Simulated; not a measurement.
# C5H6BrClO at 2 levels of theory: results, times and hardware

C5H6BrClO (SMILES O=C1CCC(Cl)(Br)C1) has 14 atoms, and is taken here as neutral and with spin multiplicity 3, which need not be its ground state. A run at the PBE0/def2-SVPD level (239 basis functions) needed 15 s, on 4 threads of an Arm Neoverse V2. Every run below took under a minute.

Neighbour distances include: C–Br 1.96 Å, C–Cl 1.81 Å, C–O 1.20 Å, C–C 1.52 to 1.54 Å. Single point, run with an electronic-structure code. Settings: def2-SVPD (239 functions); unrestricted. PBE0 took 15 s on 4 threads of an Arm Neoverse V2. Result: energy −3302.21060 hartree.

Another geometry was used too. Neighbour distances include: C–Br 1.97 Å, C–Cl 1.79 Å, C–O 1.20 Å, C–C 1.52 to 1.53 Å. Single point, computed with an electronic-structure code. Settings: def2-SVP (164 functions); unrestricted; no search from other starts. r²SCAN-D4 took 5.1 s on 4 threads of an Arm Neoverse V2. Result: energy −3302.75435 hartree.

The PBE0/def2-SVPD run was launched with `dft run input.yaml --threads 4 --pin off --max-ram 7830MiB --events-out events.jsonl --progress --plain --runs-dir runs`.

Each time is the wall time of a single run on a host shared with other jobs, which makes it rough. The program was a development build of December 2026, and later builds may differ in speed. Unless noted, its times include a search for a lower state from other starts. Results belong to these settings; their convergence is not shown here.
